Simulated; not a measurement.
# How long does r²SCAN take for LaF2?

The system is a crystal of composition LaF2. A run at the r²SCAN level (3 atoms, 8×8×8 k mesh) took 26 s, on 1 thread of an Arm Neoverse V1, building on an earlier run. Every run below took under a minute.

Starting cell: 3 atoms, space group Fm-3m, edges of 4.189 Å, angles of 60°, 17.32 Å³ per atom. Relaxation of cell and atoms, run with an electronic-structure code. Further output: fields on a grid. Settings: plane waves to 420 eV with PAW; a 14×14×14 k mesh; no spin polarisation. PBE took 20 s on 1 thread of an Intel Xeon at 2.7 GHz. Result: relaxed volume 17.26 Å³/atom, no gap.

Another cell: 3 atoms, space group Fm-3m, edges of 4.080 Å, angles of 60°, 16.00 Å³ per atom. Single point with forces, stress, bands on a path, DOS, Bader charges, populations and fields on a grid, computed with an electronic-structure code. Settings: plane waves to 500 eV with PAW; an 8×8×8 k mesh; no spin polarisation; started from an earlier run. r²SCAN took 26 s on 1 thread of an Arm Neoverse V1. Result: no gap, pressure 5.4 GPa.

The r²SCAN run was launched with `dft run input.yaml --threads 1 --pin off --max-ram 2560MiB --backend cpu --events-out ev --progress --plain --runs-dir out`.

Each time is the wall time of a single run on a host shared with other jobs, which makes it rough. The times of the program are those of a development build of December 2026. The results hold for the settings shown, and need not be converged.
